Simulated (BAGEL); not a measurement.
# What HF and B3LYP cost for SiHBr2

SiHBr2 (SMILES Br[SiH-]Br) has 4 atoms, and is taken here with a charge of −1 and with spin multiplicity 1. A run at the B3LYP/def2-SVPD level (114 basis functions) took 10 s in BAGEL, on 1 thread of an Arm Neoverse V2. Every run below took under a minute.

Neighbour distances: Si–Br 2.41 Å, Si–H 1.49 Å. Single points, run with BAGEL 1.2.2. Settings: def2-SVPD (114 functions); density fitting with qzvpp-jkfit. Each one ran with 1 thread of an Arm Neoverse V2.

| Method | Energy (hartree) | HOMO–LUMO gap (eV) | Wall time |
| --- | --- | --- | --- |
| HF | −5433.75225 | 9.10 | 4.8 s |
| B3LYP | −5437.91139 | 4.53 | 10 s |
| PBE0 | −5437.11744 | 4.88 | 11 s |

With matching settings and hardware, PBE0 took about 2.2 times as long as HF.

The B3LYP run was launched with `BAGEL_NUM_THREADS=1 BAGEL input.json > input.out`.

Times are wall-clock times, each measured once on a shared host, where other jobs can slow it. Results belong to these settings; their convergence is not shown here.
